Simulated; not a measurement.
# Sr22Ca5Ti27O81: results and run times by method

The system is a periodic cell of composition Sr22Ca5Ti27O81. A run at the HSE06 level (135 atoms, 1×1×1 k mesh) took 60 s, on one NVIDIA GB200 GPU and 8 threads of an Arm Neoverse V2. Every run below took under five minutes.

Cell: 135 atoms, edges of 11.642 Å, angles of 90°, 11.69 Å³ per atom. Single point with forces, populations and analysis of states, computed with an electronic-structure code. Settings: plane waves to 420 eV with PAW; a 1×1×1 k mesh; no spin polarisation. HSE06 took 60 s on one NVIDIA GB200 GPU and 8 threads of an Arm Neoverse V2. Result: gap 3.64 eV, largest force 0.054 eV/Å.

Starting cell: 135 atoms, space group P1, edges of 11.646 Å, angles of 90°, 11.70 Å³ per atom. Relaxation of the atoms and part of the cell, run with an electronic-structure code. Further output: populations. Settings: plane waves to 420 eV with PAW; a 1×1×1 shifted k mesh; no spin polarisation. PBEsol took 8.6 s on one NVIDIA GB200 GPU and 8 threads of an Arm Neoverse V2. Result: relaxed volume 11.69 Å³/atom, gap 2.78 eV.

The HSE06 run was launched with `dft run in.yaml --threads 8 --pin off --max-ram 118750MiB --runs-dir r --events-out ev --progress --plain --backend cuda --devices 0, --max-vram 170GiB`.

Each time is the wall time of a single run on a shared host, where other jobs can slow it. Other jobs may have used the GPU too. The times of the program are those of a development build of December 2026. Gaps are read on the k mesh, which can miss the band edges. Results belong to these settings; their convergence is not shown here.
